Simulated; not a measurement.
# CH8AlPSi2: results and run times by method

CH8AlPSi2 has 13 atoms, and is taken here with a charge of +1 and with spin multiplicity 2. A run at the MP2/6-31G level (77 basis functions) finished in 0.90 s, on 4 threads of an Arm Neoverse V2. Every run below took under five minutes.

Neighbour distances include: Si–P 2.17 Å, Al–P 2.46 Å, Si–Si 2.42 Å, Al–Si 2.63 to 2.76 Å. Single points, computed with an electronic-structure code. Settings: unrestricted. Hardware for each run: 4 threads of an Arm Neoverse V2.

| Method | Basis | Energy (hartree) | Correlation energy (hartree) | Wall time | Notes |
| --- | --- | --- | --- | --- | --- |
| ωB97X | def2-SVPD (180 functions) | −1204.93750 | – | 98 s | also forces |
| MP2 | 6-31G (77 functions) | −1202.76532 | −0.28940 | 0.90 s | 21 frozen orbitals |

No ratio is drawn from the two times, since the runs differ in settings.

The MP2/6-31G run was launched with `dft run in.yaml --threads 4 --pin off --events-out ev --progress --plain --max-ram 10444MiB`.

Times are wall-clock times, each measured once on a host shared with other jobs, which makes it rough. The times of the program are those of a development build of December 2026. Unless noted, its times include a search for a lower state from other starts. The results hold for the settings shown, and need not be converged.
